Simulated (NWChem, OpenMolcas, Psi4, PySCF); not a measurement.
# Si2H5OF at 11 levels of theory: results, times and hardware

Si2H5OF (SMILES O[SiH](F)[SiH3]) has 9 atoms, and is taken here as neutral and with spin multiplicity 1. A run at the CCSD(T)/6-31G* level (74 basis functions) took 39 s in Psi4, on 1 thread of an Intel Xeon Platinum 8175M (Skylake).

Neighbour distances include: Si–Si 2.34 Å, Si–F 1.60 Å, Si–O 1.64 Å, Si–H 1.49 Å. Single points, computed with Psi4 1.11. Settings: 6-31G* (74 functions).

| Method | Energy (hartree) | Correlation energy (hartree) | HOMO–LUMO gap (eV) | Dipole (D) | Wall time | Hardware | Notes |
| --- | --- | --- | --- | --- | --- | --- | --- |
| PBE | −756.61272 | – | 6.34 | 1.55 | 11 s | 1 thread, AMD EPYC 9R45 (Zen 5) |  |
| r²SCAN | −756.96866 | – | 7.06 | 1.59 | 23 s | 1 thread, AMD EPYC 9R45 (Zen 5) |  |
| HF | −755.13690 | – | 14.62 | 1.70 | 7.8 s | 1 thread, Intel Xeon Platinum 8175M (Skylake) |  |
| B3LYP | −757.14411 | – | 8.05 | 1.57 | 13 s | 1 thread, AMD EPYC 9R45 (Zen 5) | also forces |
| HSE06 | −756.72743 | – | 7.71 | 1.59 | 28 s | 1 thread, AMD EPYC 9R45 (Zen 5) | also forces |
| PBE0 | −756.68063 | – | 8.48 | 1.59 | 9.6 s | 1 thread, AMD EPYC 9R45 (Zen 5) |  |
| B2PLYP | −756.68892 | – | – | – | 7.8 s | 1 thread, Intel Xeon 6975P-C (Granite Rapids) | 12 frozen orbitals; density fitting for correlation |
| MP2 | −755.64306 | −0.50617 | – | – | 9.6 s | 1 thread, Intel Xeon Platinum 8175M (Skylake) | 12 frozen orbitals |
| MP3 | −755.66532 | −0.52843 | – | – | 3.6 s | 1 thread, Intel Xeon 6975P-C (Granite Rapids) | 12 frozen orbitals |
| CCSD | −755.67953 | −0.54264 | – | – | 29 s | 1 thread, Intel Xeon Platinum 8175M (Skylake) | 12 frozen orbitals |
| CCSD(T) | −755.69004 | −0.55314 | – | – | 39 s | 1 thread, Intel Xeon Platinum 8175M (Skylake) | 12 frozen orbitals |

With matching settings and hardware, PBE0 took about 0.89 times as long as PBE. A ratio under one can come from fewer iterations or a quieter host. No ratio to PBE is drawn for the other higher levels, since the runs differ in hardware or settings. MP2 gives 92 % of the correlation energy of CCSD(T).

The geometry is the same as above. Single points, computed with PySCF 2.14.0. Settings: 6-31G* (74 functions). Each run used 1 thread of an Arm Neoverse V2.

| Method | Energy (hartree) | Correlation energy (hartree) | HOMO–LUMO gap (eV) | Dipole (D) | Notes |
| --- | --- | --- | --- | --- | --- |
| PBE | −756.61272 | – | 6.34 | 1.55 |  |
| r²SCAN | −756.96868 | – | 7.06 | 1.59 |  |
| HF | −755.13690 | – | 14.62 | 1.70 | also forces |
| B3LYP | −757.14411 | – | 8.05 | 1.57 |  |
| B2PLYP | −756.68882 | – | – | – | 12 frozen orbitals |
| CCSD(T) | −755.69004 | −0.55314 | – | – | 12 frozen orbitals |

The geometry is the same as above. Single points, computed with OpenMolcas 26.06. Settings: 6-31G* (74 functions). Each run used 1 thread of an AMD EPYC 7R43 (Zen 3).

| Method | Energy (hartree) | Correlation energy (hartree) | HOMO–LUMO gap (eV) | Dipole (D) | Notes |
| --- | --- | --- | --- | --- | --- |
| PBE | −756.61272 | – | 6.34 | 1.55 | also forces |
| r²SCAN | −756.96870 | – | 7.06 | 1.59 | also forces |
| HF | −755.13690 | – | 14.62 | 1.70 | also forces |
| PBE0 | −756.68063 | – | 8.48 | 1.59 | also forces |
| B2PLYP | −756.68882 | – | – | – | 12 frozen orbitals |
| MP2 | −755.64306 | −0.50617 | – | – | 12 frozen orbitals |
| CCSD(T) | −755.69004 | −0.55314 | – | – | 12 frozen orbitals |

MP2 gives 92 % of the correlation energy of CCSD(T).

The geometry is the same as above. Single points, computed with NWChem 7.3.0. Settings: 6-31G* (74 functions). Hardware for each run: 1 thread of an Intel Xeon at 2.3 GHz.

| Method | Energy (hartree) | Correlation energy (hartree) | HOMO–LUMO gap (eV) | Dipole (D) | Notes |
| --- | --- | --- | --- | --- | --- |
| PBE | −756.61272 | – | 6.34 | 1.55 | also forces |
| HF | −755.13690 | – | 14.62 | 1.70 | also forces |
| B3LYP | −757.14411 | – | 8.05 | 1.57 | also forces |
| MP2 | −755.64306 | −0.50617 | – | – | 12 frozen orbitals; also forces |
| CCSD(T) | −755.69004 | −0.55314 | – | – | 12 frozen orbitals |

With matching settings and hardware, B3LYP took about as long as PBE. No ratio to PBE is drawn for MP2 or CCSD(T), since the runs differ in settings. MP2 gives 92 % of the correlation energy of CCSD(T).

The CCSD(T) (Psi4) run was launched with `python calc.py`.

Each time is the wall time of a single run on a host shared with other jobs, which makes it rough. Results belong to these settings; their convergence is not shown here.
